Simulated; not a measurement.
C3H9FOSi: results and run times by method

C3H9FOSi (SMILES CCO[SiH](C)F) has 15 atoms, and is taken here as neutral and with spin multiplicity 1. A run at the CCSD(T)/def2-TZVPP level (323 basis functions) finished in 9.0 s, on one NVIDIA H100 GPU and 2 threads of an AMD EPYC 7R13 (Zen 3). Every run below took under a minute.

Neighbour distances include: Si–F 1.60 Å, Si–O 1.63 Å, Si–C 1.85 Å, C–O 1.42 Å. Single points, run with an electronic-structure code. Each one ran with one NVIDIA H100 GPU and 2 threads of an AMD EPYC 7R13 (Zen 3).

Method     Basis                       Energy (hartree)  Correlation energy (hartree)  HOMO–LUMO gap (eV)  Dipole (D)  Wall time  Notes
PBE-D4     def2-TZVPP (323 functions)  −584.06185        –                             7.09                1.96        4.5 s      also forces
r²SCAN-D4  def2-TZVPP (323 functions)  −584.37873        –                             8.14                2.01        4.6 s      also forces
PBE0-D4    def2-TZVPP (323 functions)  −584.11502        –                             9.40                –           4.1 s
ωB97M-V    def2-TZVPP (323 functions)  −584.41621        –                             13.17               2.02        11 s       also forces
ωB97X-V    def2-TZVPP (323 functions)  −584.41829        –                             13.70               –           7.5 s
B2PLYP     def2-TZVPP (323 functions)  −584.22041        –                             –                   –           6.0 s      10 frozen orbitals
MP2        def2-QZVPP (625 functions)  −583.59042        −1.21886                      –                   –           4.4 s      10 frozen orbitals
CCSD(T)    def2-TZVPP (323 functions)  −583.57082        −1.22308                      –                   –           9.0 s      10 frozen orbitals

No ratio to PBE-D4/def2-TZVPP is drawn for the higher levels, because of different settings or a GPU on a shared host.

The CCSD(T)/def2-TZVPP run was launched with:
    dft run in.yaml --threads 2 --pin off --events-out ev --progress --plain --max-ram 22528MiB --backend cuda --devices 0, --max-vram 18GiB

Times are wall-clock times, each measured once on a host shared with other jobs, which makes it rough. Other jobs may have used the GPU too. The program was a development build of December 2026, and later builds may differ in speed. Unless noted, its times include a search for a lower state from other starts. Results belong to these settings; their convergence is not shown here.
